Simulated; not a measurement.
# The cost of calculations on Ge2Si2H

Ge2Si2H has 5 atoms, and is taken here as neutral and with spin multiplicity 2. A run at the r²SCAN-D4/def2-SVP level (105 basis functions) finished in 3.9 s, on 2 threads of an Intel Xeon 6975P-C (Granite Rapids).

Neighbour distances: Ge–Ge 2.58 Å, Ge–Si 2.41 to 2.60 Å, Si–Si 2.28 Å. No bond of normal length joins Ge2Si2 and H, which come within 1.94 Å. Single points, run with an electronic-structure code. Settings: unrestricted. Each one ran with 2 threads of an Intel Xeon 6975P-C (Granite Rapids).

| Method | Basis | Energy (hartree) | Wall time | Notes |
| --- | --- | --- | --- | --- |
| r²SCAN-D4 | def2-SVP (105 functions) | −4732.75081 | 3.9 s | no search from other starts |
| HF | STO-3G (55 functions) | −4675.07346 | 3.6 s |  |

No cost ratio is given, since the runs differ in settings.

The r²SCAN-D4/def2-SVP run was launched with `dft run input.yaml --threads 2 --pin off --max-ram 4350MiB --events-out events.jsonl --progress --plain --runs-dir runs`.

Each time is the wall time of a single run on a host shared with other jobs, which makes it rough. The times of the program are those of a development build of December 2026. Unless noted, its times include a search for a lower state from other starts. The results hold for the settings shown, and need not be converged.
